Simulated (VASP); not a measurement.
# Timings for HfNb3O3: PBE and r²SCAN

The system is a crystal of composition HfNb3O3. A run at the r²SCAN level (7 atoms, 6×6×10 k mesh) needed 16 min in VASP, with 1 MPI rank on a virtual AMD Turin.

Cell: 7 atoms, space group P-6m2, edges of 6.160, 6.160 and 2.870 Å, angles of 90°, 90° and 120°, 13.47 Å³ per atom. Single points with forces and stress, computed with VASP 6.6.1. Settings: a 6×6×10 k mesh; no spin polarisation.
- PBE (plane waves to 600 eV with PAW (Hf_pv, Nb_sv, O)): 3.1 min with 1 MPI rank on an AMD EPYC (Zen 5); no gap, pressure −0.9 GPa, largest force 0.104 eV/Å
- r²SCAN (plane waves to 660 eV with PAW (Hf_pv, Nb_sv, O); also fields on a grid): 16 min with 1 MPI rank on a virtual AMD Turin; no gap, pressure −3.6 GPa, largest force 0.212 eV/Å

No ratio is drawn from the two times, since the runs differ in hardware and settings. The time of r²SCAN includes a first step with PBE, which took 3.9 min. A busy host probably lengthened the run of r²SCAN.

Each step of the r²SCAN run was launched with `mpirun -np 1 vasp_std > vasp.out`.

Times are wall-clock times, each measured once on a shared host, where other jobs can slow it. The results hold for the settings shown, and need not be converged.
